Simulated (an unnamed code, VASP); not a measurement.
# How long does HSE06 take for GeSi5N8?

The system is a crystal of composition GeSi5N8. A run at the HSE06 level (14 atoms, 2×6×2 k mesh) needed 50 s in the unnamed code, on one NVIDIA H100 GPU and 2 threads of an AMD EPYC 7R13 (Zen 3).

Cell: 14 atoms, space group Pm, edges of 7.684, 2.934 and 7.661 Å, angles of 90°, 119.8° and 90°, 10.70 Å³ per atom. Single points with forces, stress and bands on a path, run with the unnamed code. Settings: no spin polarisation. Each run used one NVIDIA H100 GPU and 2 threads of an AMD EPYC 7R13 (Zen 3).
- PBE (plane waves to 420 eV with PAW; 4×8×4 mesh; also fields on a grid): 9.3 s; gap 4.14 eV, pressure 5.8 GPa, largest force 0.174 eV/Å
- r²SCAN (plane waves to 500 eV with PAW; 4×8×4 mesh): 12 s; gap 4.70 eV, pressure 0.0 GPa, largest force 0.002 eV/Å
- HSE06 (plane waves to 420 eV with PAW; 2×6×2 mesh): 50 s; gap 5.63 eV, pressure −0.7 GPa, largest force 0.061 eV/Å
- PBE0 (plane waves to 420 eV with PAW; 2×6×2 mesh; also fields on a grid): 57 s; gap 6.39 eV, pressure −0.8 GPa, largest force 0.062 eV/Å

No ratio to PBE is drawn for r²SCAN, HSE06 or PBE0, since the runs differ in settings.

Starting cell: 14 atoms, space group Pm, edges of 7.721, 2.956 and 7.758 Å, angles of 90°, 120° and 90°, 10.96 Å³ per atom. Relaxation of cell and atoms, run with VASP 6.6.1. Settings: plane waves to 600 eV with PAW (Ge_d, N, Si); a 4×8×4 k mesh; no spin polarisation; r²SCAN. Result: relaxed volume 10.71 Å³/atom, gap 4.68 eV.

r²SCAN includes a first step with PBE.

Each step of the r²SCAN (VASP) run was launched with `mpirun -np 1 vasp_std > vasp.out`.

Each time is the wall time of a single run on a shared host, where other jobs can slow it. Other jobs may have used the GPU too. The unnamed code was a development build of December 2026, and later builds may differ in speed. Gaps are read on the k mesh, which can miss the band edges. The results hold for the settings shown, and need not be converged.
